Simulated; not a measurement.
LaSi15O32: results and run times by method

The system is a supercell of composition LaSi15O32. A run at the r²SCAN level (48 atoms, 1×1×1 k mesh) took 20 s, on 8 threads of an Arm Neoverse V2. Every run below took under a minute.

Cell: 48 atoms, edges of 10.098 Å, angles of 119.6°, 119.6° and 90.7°, 15.27 Å³ per atom. Single points with forces, computed with an electronic-structure code. Settings: a 1×1×1 k mesh; spin-polarised; total moment held. Each one ran with 8 threads of an Arm Neoverse V2.

Method  Basis                         Gap (eV)  Largest force (eV/Å)  Net moment (μB)  Wall time  Notes
PBE     PAW (an earlier set), 420 eV  0.17      0.041                 1.00             3.8 s      started from an earlier run
r²SCAN  PAW (an earlier set), 500 eV  0.23      0.505                 1.00             20 s

No ratio is drawn from the two times, since the runs differ in settings.

The r²SCAN run was launched with:
    dft run input.yaml --threads 8 --pin off --max-ram 18841MiB --backend cpu --events-out ev --progress --plain --runs-dir out

Times are wall-clock times, each measured once on a shared host, where other jobs can slow it. The program was a development build of December 2026, and later builds may differ in speed. With spin, its times can include a search for a lower state. Gaps lie between the cell's highest filled and lowest empty level on the k mesh. The 1×1×1 mesh is coarse, and a denser one would cost more. Results belong to these settings; their convergence is not shown here.
